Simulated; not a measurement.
# The cost of calculations on SnSiH2F

SnSiH2F (SMILES F[SiH]=[SnH+]) has 5 atoms, and is taken here with a charge of +1 and with spin multiplicity 1. A run at the PBE0/def2-TZVPD level (157 basis functions) needed 4.8 s, on 1 thread of an AMD EPYC 7R43 (Zen 3). Every run below took under ten seconds.

Neighbour distances: Sn–Si 2.96 Å, Si–F 1.60 Å, Sn–H 2.00 Å, Si–H 1.54 Å. Single points, run with an electronic-structure code. Each run used 1 thread of an AMD EPYC (Zen 3).
- r²SCAN-D4 (def2-SVP, 68 functions; no search from other starts; core potential): 4.2 s; energy −604.31782 hartree
- HF (STO-3G, 43 functions): 2.3 s; energy −6347.76650 hartree

No ratio is drawn from the two times, since the runs differ in settings.

Another geometry was used too. Neighbour distances: Sn–Si 2.54 Å, Si–F 1.63 Å, Sn–H 1.79 Å, Si–H 1.50 Å. Single point, run with an electronic-structure code. Settings: def2-TZVPD (157 functions); core potential. PBE0 took 4.8 s on 1 thread of an AMD EPYC 7R43 (Zen 3). Result: energy −604.39961 hartree.

The PBE0/def2-TZVPD run was launched with `dft run input.yaml --threads 1 --pin off --max-ram 2610MiB --events-out events.jsonl --progress --plain --runs-dir runs`.

Each time is the wall time of a single run on a host shared with other jobs, which makes it rough. The times of the program are those of a development build of December 2026. Unless noted, its times include a search for a lower state from other starts. Results belong to these settings; their convergence is not shown here.
